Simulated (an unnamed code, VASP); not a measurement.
# How long does r²SCAN take for Sn4Se3?

The system is a crystal of composition Sn4Se3. A run at the r²SCAN level (7 atoms, 6×6×6 k mesh) finished in 88 s in the unnamed code, on 1 thread of an Intel Xeon at 2.5 GHz (Skylake/Cascade Lake).

Starting cell: 7 atoms, space group P-43m, edges of 6.038 Å, angles of 90°, 31.44 Å³ per atom. Relaxation of cell and atoms, run with VASP 6.6.1. Settings: plane waves to 600 eV with PAW (Se, Sn_d); a 6×6×6 k mesh; no spin polarisation; PBE. Result: relaxed volume 31.26 Å³/atom, no gap.

A busy host probably lengthened the run of PBE.

Another cell: 7 atoms, space group P-43m, edges of 6.024 Å, angles of 90°, 31.23 Å³ per atom. Single point with forces and stress, run with the unnamed code. Settings: plane waves to 500 eV with PAW; a 6×6×6 k mesh; no spin polarisation. r²SCAN took 88 s on 1 thread of an Intel Xeon at 2.5 GHz (Skylake/Cascade Lake). Result: no gap, pressure −1.4 GPa, largest force 0.009 eV/Å.

The r²SCAN run was launched with `dft run input.yaml --threads 1 --pin off --max-ram 2560MiB --backend cpu --events-out ev --progress --plain --runs-dir out`.

Times are wall-clock times, each measured once on a shared host, where other jobs can slow it. The unnamed code was a development build of December 2026, and later builds may differ in speed. Results belong to these settings; their convergence is not shown here.
